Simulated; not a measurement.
# Timings for CH4FGe: PBE, CCSD(T) and more

CH4FGe has 7 atoms, and is taken here with a charge of +1 and with spin multiplicity 1. A run at the CCSD(T)/def2-TZVPP level (166 basis functions) took 31 s, on 2 threads of an Intel Xeon Platinum 8488C (Sapphire Rapids). Every run below took under a minute.

Neighbour distances: Ge–C 2.02 Å, C–F 1.25 Å, Ge–H 1.52 to 1.53 Å, C–H 1.10 Å. Single points, computed with an electronic-structure code. Settings: def2-TZVPP (166 functions). Each one ran with 2 threads of an Intel Xeon Platinum 8488C (Sapphire Rapids).
- PBE-D4: 1.1 s; energy −2216.56694 hartree
- r²SCAN-D4: 2.1 s; energy −2216.95370 hartree
- B3LYP-D4: 1.6 s; energy −2217.08585 hartree
- PBE0-D4: 1.6 s; energy −2216.62283 hartree, HOMO–LUMO gap 5.56 eV
- ωB97M-V: 4.2 s; energy −2216.86194 hartree
- CCSD(T) (11 frozen orbitals): 31 s; energy −2215.39551 hartree, correlation energy −0.68640 hartree

With matching settings and hardware, r²SCAN-D4 took about 1.9 times as long as PBE-D4, ωB97M-V about 3.7 times and CCSD(T) about 27 times.

The CCSD(T) run was launched with `dft run in.yaml --threads 2 --pin off --events-out ev --progress --plain --max-ram 4352MiB`.

Each time is the wall time of a single run on a shared host, where other jobs can slow it. The times of the program are those of a development build of December 2026. Unless noted, its times include a search for a lower state from other starts. Results belong to these settings; their convergence is not shown here.
